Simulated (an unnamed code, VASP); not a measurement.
# Zr9O21: results and run times by method

The system is a slab of composition Zr9O21. A run at the r²SCAN+rVV10 level (30 atoms, 9×9×1 k mesh) needed 12 s in the unnamed code, on one NVIDIA H100 GPU and 4 threads of an AMD EPYC 7R13 (Zen 3).

Cell: 30 atoms, edges of 6.220, 6.220 and 26.924 Å, angles of 90°, 90° and 120°. Single point with forces, run with the unnamed code. Settings: plane waves to 500 eV with PAW (an earlier set); a 9×9×1 k mesh; no spin polarisation. r²SCAN+rVV10 took 12 s on one NVIDIA H100 GPU and 4 threads of an AMD EPYC 7R13 (Zen 3). Result: gap 0.03 eV, largest force 1.788 eV/Å.

The forces show that the atoms are well away from equilibrium.

Another structure of this composition: 30 atoms, edges of 6.266, 6.266 and 26.558 Å, angles of 90°, 90° and 120°. Single point with forces and stress, run with VASP 6.6.1. Settings: plane waves to 520 eV with PAW (O, Zr_sv); a 6×6×1 k mesh; no spin polarisation; PBE. Result: no gap, largest force 0.103 eV/Å.

Each time is the wall time of a single run on a host shared with other jobs, which makes it rough. Other jobs may have used the GPU too. The times of the unnamed code are those of a development build of December 2026. Gaps lie between the cell's highest filled and lowest empty level on the k mesh. Results belong to these settings; their convergence is not shown here.
